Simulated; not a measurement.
How long does HSE06 take for Ga4AsP3?

The system is a crystal of composition Ga4AsP3. A run at the HSE06 level (8 atoms, 2×4×2 k mesh) needed 69 s, on 4 threads of an Intel Xeon Platinum 8375C (Ice Lake).

Cell: 8 atoms, space group Pm, edges of 6.397, 3.881 and 6.717 Å, angles of 90°, 20.85 Å³ per atom. Single points with forces, stress and bands on a path, run with an electronic-structure code. Settings: no spin polarisation. Each one ran with 4 threads of an Intel Xeon Platinum 8375C (Ice Lake).

Method  Basis        k mesh  Gap (eV)  Pressure (GPa)  Largest force (eV/Å)  Wall time  Notes
PBE     PAW, 420 eV  4×6×4   1.12      2.5             0.053                 12 s
r²SCAN  PAW, 500 eV  4×6×4   1.49      0.0             0.003                 14 s       also fields on a grid
HSE06   PAW, 420 eV  2×4×2   1.92      0.6             0.030                 69 s
PBE0    PAW, 420 eV  2×4×2   2.60      0.4             0.029                 68 s       also fields on a grid

No ratio to PBE is drawn for r²SCAN, HSE06 or PBE0, since the runs differ in settings.

Starting cell: 8 atoms, space group Pm, edges of 6.461, 3.925 and 6.791 Å, angles of 90°, 21.53 Å³ per atom. Relaxation of cell and atoms, run with an electronic-structure code. Settings: plane waves to 500 eV with PAW; a 4×6×4 k mesh; no spin polarisation. r²SCAN took 47 s on 4 threads of an Intel Xeon Platinum 8375C (Ice Lake). Result: relaxed volume 20.85 Å³/atom, gap 1.49 eV.

The HSE06 run was launched with:
    dft run input.yaml --threads 4 --pin off --max-ram 6451MiB --backend cpu --events-out ev --progress --plain --runs-dir out

Each time is the wall time of a single run on a shared host, where other jobs can slow it. The times of the program are those of a development build of December 2026. Gaps are read on the k mesh, which can miss the band edges. Results belong to these settings; their convergence is not shown here.
